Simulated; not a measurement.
# CH3BClSi at 6 levels of theory: results, times and hardware

CH3BClSi has 7 atoms, and is taken here with a charge of +1 and with spin multiplicity 1. A run at the CCSD(T)/def2-TZVPP level (188 basis functions) needed 33 s, on 2 threads of an Arm Neoverse V2.

Neighbour distances include: C–Cl 1.69 Å, Si–C 1.92 Å, B–Si 2.22 Å, B–C 1.48 Å. Single points, run with an electronic-structure code. Settings: def2-TZVPP (188 functions). Hardware for each run: 2 threads of an Arm Neoverse V2.

| Method | Energy (hartree) | Correlation energy (hartree) | HOMO–LUMO gap (eV) | Wall time | Notes |
| --- | --- | --- | --- | --- | --- |
| PBE-D4 | −813.69866 | – | – | 1.8 s |  |
| r²SCAN-D4 | −814.01710 | – | – | 4.0 s |  |
| B3LYP-D4 | −814.16673 | – | – | 2.6 s |  |
| PBE0-D4 | −813.76579 | – | 4.23 | 2.5 s |  |
| ωB97M-V | −814.04888 | – | – | 8.5 s |  |
| CCSD(T) | −813.02167 | −0.61402 | – | 33 s | 12 frozen orbitals |

At the same numerical settings on the same kind of machine, r²SCAN-D4 took about 2.2 times as long as PBE-D4, ωB97M-V about 4.7 times and CCSD(T) about 18 times.

The CCSD(T) run was launched with `dft run in.yaml --threads 2 --pin off --events-out ev --progress --plain --max-ram 4352MiB`.

Times are wall-clock times, each measured once on a host shared with other jobs, which makes it rough. The program was a development build of December 2026, and later builds may differ in speed. Unless noted, its times include a search for a lower state from other starts. The results hold for the settings shown, and need not be converged.
